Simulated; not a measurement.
# How long does MP2 take for C4S?

C4S (SMILES [C]=C=C=C=S) has 5 atoms, and is taken here as neutral and with spin multiplicity 3, which need not be its ground state. A geometry optimisation at the MP2/def2-TZVPP level (166 basis functions) took 78 s, on 2 threads of an Arm Neoverse V2. Every run below took under five minutes.

Neighbour distances at the start: C–S 1.58 Å, C–C 1.29 to 1.32 Å. Geometry optimisations, computed with an electronic-structure code. Settings: unrestricted.

| Method | Basis | Energy (hartree) | Dipole (D) | Wall time | Hardware | Notes |
| --- | --- | --- | --- | --- | --- | --- |
| LDA | def2-SVP (74 functions) | −547.38511 | 4.50 | 4.5 s | 2 threads, Arm Neoverse V2 |  |
| r²SCAN-D4 | def2-TZVPP (166 functions) | −550.35245 | 4.43 | 33 s | 4 threads, Arm Neoverse V2 |  |
| HF | 6-31G* (79 functions) | −548.77739 | 4.02 | 10 s | 2 threads, Arm Neoverse V2 |  |
| B3LYP-D4 | def2-TZVPP (166 functions) | −550.49087 | 4.34 | 17 s | 4 threads, Arm Neoverse V2 |  |
| PBE0-D4 | def2-TZVPP (166 functions) | −550.13403 | 4.34 | 25 s | 2 threads, Arm Neoverse V2 |  |
| B2PLYP | def2-TZVPP (166 functions) | −550.20405 | – | 55 s | 4 threads, Arm Neoverse V2 | 9 frozen orbitals |

No ratio to LDA/def2-SVP is drawn for the higher levels, since the runs differ in hardware or settings. ⟨S²⟩ of the unrestricted determinant reaches 2.26, against 2.00 for a pure spin state.

Neighbour distances at the start: C–S 1.55 Å, C–C 1.27 to 1.30 Å. Geometry optimisation, computed with an electronic-structure code. Settings: def2-TZVPP (166 functions); unrestricted. MP2 (9 frozen orbitals) took 78 s on 2 threads of an Arm Neoverse V2. Result: energy −549.55039 hartree, correlation energy −0.68761 hartree.

⟨S²⟩ of the unrestricted determinant reaches 2.31, against 2.00 for a pure spin state.

The MP2/def2-TZVPP run was launched with `dft run input.yaml --threads 2 --pin off --max-ram 5120MiB --backend cpu --events-out ev --progress --plain --runs-dir out`.

Times are wall-clock times, each measured once on a host shared with other jobs, which makes it rough. The times of the program are those of a development build of December 2026. Unless noted, its times include a search for a lower state from other starts. The results hold for the settings shown, and need not be converged.
